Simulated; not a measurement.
# Hf6NO16 at 3 levels of theory: results, times and hardware

The system is a supercell of composition Hf6NO16 with a charge of −1 per cell. A run at the HSE06 level (23 atoms, 1×1×1 shifted k mesh) finished in 30 s, on one NVIDIA H100 GPU and 2 threads of an AMD EPYC 7R13 (Zen 3), building on an earlier run. Every run below took under a minute.

Cell: 23 atoms, edges of 7.471, 6.784 and 7.336 Å, angles of 63.8°, 65.7° and 61.7°, 12.35 Å³ per atom. Single points with forces, computed with an electronic-structure code. Settings: a 1×1×1 shifted k mesh; no spin polarisation. Each one ran with one NVIDIA H100 GPU and 2 threads of an AMD EPYC 7R13 (Zen 3).
- PBE (plane waves to 420 eV with PAW (an earlier set); started from an earlier run; also populations and analysis of states): 4.4 s; gap 0.11 eV, largest force 0.014 eV/Å
- r²SCAN (plane waves to 500 eV with PAW (an earlier set)): 8.1 s; gap 0.14 eV, largest force 0.633 eV/Å
- HSE06 (plane waves to 420 eV with PAW (an earlier set); started from an earlier run; also populations and analysis of states): 30 s; gap 0.70 eV, largest force 1.623 eV/Å

No ratio to PBE is drawn for r²SCAN or HSE06, because of different settings or a start from an earlier run. From PBE to HSE06 the gap goes from 0.11 to 0.70 eV. At one k point in this cell, the results of HSE06 may be off.

Each time is the wall time of a single run on a shared host, where other jobs can slow it. Other jobs may have used the GPU too. The program was a development build of December 2026, and later builds may differ in speed. Gaps lie between the cell's highest filled and lowest empty level on the k mesh. The 1×1×1 mesh is coarse, and a denser one would cost more. The results hold for the settings shown, and need not be converged.
